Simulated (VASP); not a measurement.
# How long does r²SCAN take for ZrIn?

The system is a crystal of composition ZrIn. A run at the r²SCAN level (2 atoms, 10×10×10 k mesh) finished in 3.4 min in VASP, with 1 MPI rank on an Intel Xeon Platinum 8375C (Ice Lake).

Cell: 2 atoms, space group Pm-3m, edges of 3.538 Å, angles of 90°, 22.14 Å³ per atom. Single point with populations, computed with VASP 6.6.1. Settings: plane waves to 520 eV with PAW (In_d, Zr_sv); a 10×10×10 k mesh; no spin polarisation. r²SCAN took 3.4 min with 1 MPI rank on an Intel Xeon Platinum 8375C (Ice Lake). Result: no gap, pressure 0.1 GPa.

The time of r²SCAN includes a first step with PBE, which took 49 s.

Another cell: 2 atoms, space group Pm-3m, edges of 3.572 Å, angles of 90°, 22.78 Å³ per atom. Single point, run with VASP 6.6.1. Settings: plane waves to 520 eV with PAW (In_d, Zr_sv); a 6×6×6 k mesh; no spin polarisation. PBE took 34 s with 1 MPI rank on an Intel Xeon Platinum 8375C (Ice Lake). Result: no gap, pressure −1.2 GPa.

Each step of the r²SCAN run was launched with `mpirun -np 1 vasp_std > vasp.out`.

Each time is the wall time of a single run on a host shared with other jobs, which makes it rough. Results belong to these settings; their convergence is not shown here.
